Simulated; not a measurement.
# The cost of calculations on CO3

CO3 (SMILES [O]C([O])=O) has 4 atoms, and is taken here as neutral and with spin multiplicity 1. A geometry optimisation at the B2PLYP/def2-TZVPP level (124 basis functions) finished in 22 s, on 2 threads of an Intel Xeon Platinum 8488C (Sapphire Rapids).

Neighbour distances at the start: C–O 1.24 Å. Geometry optimisations, run with an electronic-structure code. Settings: def2-TZVPP (124 functions). Each one ran with 2 threads of an Intel Xeon Platinum 8488C (Sapphire Rapids).

| Method | Energy (hartree) | Wall time | Notes |
| --- | --- | --- | --- |
| PBE-D4 | −263.51314 | 10 s |  |
| r²SCAN-D4 | −263.63485 | 20 s |  |
| B3LYP-D4 | −263.74838 | 5.7 s |  |
| B2PLYP | −263.60456 | 22 s | 4 frozen orbitals |

No ratio to PBE-D4 is drawn for r²SCAN-D4, B3LYP-D4 or B2PLYP, because of possibly different numbers of steps.

The B2PLYP run was launched with `dft run input.yaml --threads 2 --pin off --max-ram 5120MiB --backend cpu --events-out ev --progress --plain --runs-dir out`.

Each time is the wall time of a single run on a shared host, where other jobs can slow it. The program was a development build of December 2026, and later builds may differ in speed. Unless noted, its times include a search for a lower state from other starts. Results belong to these settings; their convergence is not shown here.
